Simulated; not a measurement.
# SnH2O3: results and run times by method

SnH2O3 has 6 atoms, and is taken here as neutral and with spin multiplicity 3, which need not be its ground state. A run at the PBE0-D4/def2-TZVP level (155 basis functions) finished in 3.7 s, on 4 threads of an Arm Neoverse V1.

Neighbour distances: Sn–O 2.02 to 2.45 Å, O–O 1.49 Å, O–H 0.98 Å. Single points, run with an electronic-structure code. Settings: def2-TZVP (155 functions); unrestricted; no search from other starts; core potential. Each run used 4 threads of an Arm Neoverse V1.

| Method | Energy (hartree) | Wall time | Notes |
| --- | --- | --- | --- |
| PBE-D4 | −440.90153 | 2.2 s | started from an earlier run |
| r²SCAN-D4 | −441.09043 | 6.0 s | started from an earlier run |
| PBE0-D4 | −440.87448 | 3.7 s |  |

No ratio to PBE-D4 is drawn for r²SCAN-D4 or PBE0-D4, because of different settings or a start from an earlier run.

The PBE0-D4 run was launched with `dft run in.yaml --threads 4 --pin off --events-out ev --progress --plain --max-ram 3916MiB`.

Each time is the wall time of a single run on a shared host, where other jobs can slow it. The times of the program are those of a development build of December 2026. Results belong to these settings; their convergence is not shown here.
